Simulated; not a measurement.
Timings for C2H5AlGe: LDA, CCSD(T) and more

C2H5AlGe (SMILES C#[C][AlH][GeH3]) has 9 atoms, and is taken here as neutral and with spin multiplicity 1. A run at the CCSD(T)/def2-TZVPP level (222 basis functions) needed 2.4 min, on 2 threads of an Arm Neoverse V1. Every run below took under five minutes.

Neighbour distances include: Al–Ge 2.47 Å, Al–C 1.91 Å, C–C 1.21 Å, Ge–H 1.54 Å. Single points, computed with an electronic-structure code. Each one ran with 2 threads of an Arm Neoverse V1.

Method      Basis                       Energy (hartree)  Correlation energy (hartree)  HOMO–LUMO gap (eV)  Dipole (D)  Wall time  Notes
LDA         def2-TZVPP (222 functions)  −2393.64662       –                             3.46                –           1.8 s
revPBE-D4   def2-TZVPP (222 functions)  −2398.40125       –                             3.64                –           2.9 s
B97M-V      def2-TZVPP (222 functions)  −2398.18253       –                             3.98                –           15 s
r²SCAN-D4   def2-TZVPP (222 functions)  −2398.53420       –                             4.05                0.87        7.5 s      also forces
HSE06-D4    def2-TZVPP (222 functions)  −2398.13377       –                             4.65                –           5.5 s
PBE0-D4     def2-TZVPP (222 functions)  −2398.14462       –                             5.41                –           4.5 s
r²SCAN0-D4  def2-TZVPP (222 functions)  −2398.50031       –                             5.68                –           8.5 s
B2PLYP      def2-TZVPP (222 functions)  −2398.06483       –                             –                   –           8.5 s      16 frozen orbitals
MP2         def2-QZVPP (423 functions)  −2396.89021       −0.92564                      –                   –           32 s       16 frozen orbitals
RPA@PBE     def2-TZVPP (222 functions)  −2396.92335       −1.07030                      –                   –           8.5 s      16 frozen orbitals
CCSD(T)     def2-TZVPP (222 functions)  −2396.61276       −0.70033                      –                   –           2.4 min    16 frozen orbitals

At the same numerical settings on the same kind of machine, B2PLYP/def2-TZVPP took about 4.7 times as long as LDA/def2-TZVPP, RPA@PBE/def2-TZVPP about 4.7 times and CCSD(T)/def2-TZVPP about 81 times. No ratio to LDA/def2-TZVPP is drawn for r²SCAN-D4/def2-TZVPP or MP2/def2-QZVPP, since the runs differ in settings.

The CCSD(T)/def2-TZVPP run was launched with:
    dft run in.yaml --threads 2 --pin off --events-out ev --progress --plain --max-ram 4352MiB

Each time is the wall time of a single run on a shared host, where other jobs can slow it. The program was a development build of December 2026, and later builds may differ in speed. Unless noted, its times include a search for a lower state from other starts. The results hold for the settings shown, and need not be converged.
